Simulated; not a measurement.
# CHBFNSe at 11 levels of theory: results, times and hardware

CHBFNSe has 6 atoms, and is taken here as neutral and with spin multiplicity 1. A run at the CCSD(T)/def2-TZVPP level (186 basis functions) took 2.1 min, on 2 threads of an Arm Neoverse V1. Every run below took under five minutes.

Neighbour distances include: C–Se 1.93 Å, B–Se 2.02 Å, C–F 1.30 Å, C–N 1.27 Å. Single points, computed with an electronic-structure code. Each one ran with 2 threads of an Arm Neoverse V1.

| Method | Basis | Energy (hartree) | Correlation energy (hartree) | HOMO–LUMO gap (eV) | Dipole (D) | Wall time | Notes |
| --- | --- | --- | --- | --- | --- | --- | --- |
| LDA | def2-TZVPP (186 functions) | −2614.67220 | – | 2.77 | – | 1.4 s |  |
| revPBE-D4 | def2-TZVPP (186 functions) | −2619.53614 | – | 2.96 | – | 2.5 s |  |
| B97M-V | def2-TZVPP (186 functions) | −2619.30876 | – | 3.58 | – | 14 s |  |
| r²SCAN-D4 | def2-TZVPP (186 functions) | −2619.66220 | – | 3.45 | 1.23 | 7.0 s | also forces |
| HSE06-D4 | def2-TZVPP (186 functions) | −2619.25616 | – | 4.27 | – | 4.3 s |  |
| PBE0-D4 | def2-TZVPP (186 functions) | −2619.26331 | – | 5.05 | – | 3.9 s |  |
| r²SCANh-D4 | def2-TZVPP (186 functions) | −2619.64595 | – | 4.23 | – | 7.0 s |  |
| B2PLYP | def2-TZVPP (186 functions) | −2619.25067 | – | – | – | 7.5 s | 13 frozen orbitals |
| MP2 | def2-QZVPP (347 functions) | −2618.29977 | −1.30591 | – | – | 23 s | 13 frozen orbitals |
| RPA@PBE | def2-TZVPP (186 functions) | −2618.31962 | −1.45045 | – | – | 6.0 s | 13 frozen orbitals |
| CCSD(T) | def2-TZVPP (186 functions) | −2617.93781 | −1.00049 | – | – | 2.1 min | 13 frozen orbitals |

With matching settings and hardware, B2PLYP/def2-TZVPP took about 5.2 times as long as LDA/def2-TZVPP, RPA@PBE/def2-TZVPP about 4.1 times and CCSD(T)/def2-TZVPP about 88 times. No ratio to LDA/def2-TZVPP is drawn for r²SCAN-D4/def2-TZVPP or MP2/def2-QZVPP, since the runs differ in settings.

The CCSD(T)/def2-TZVPP run was launched with `dft run in.yaml --threads 2 --pin off --events-out ev --progress --plain --max-ram 4352MiB`.

Times are wall-clock times, each measured once on a host shared with other jobs, which makes it rough. The times of the program are those of a development build of December 2026. Unless noted, its times include a search for a lower state from other starts. Results belong to these settings; their convergence is not shown here.
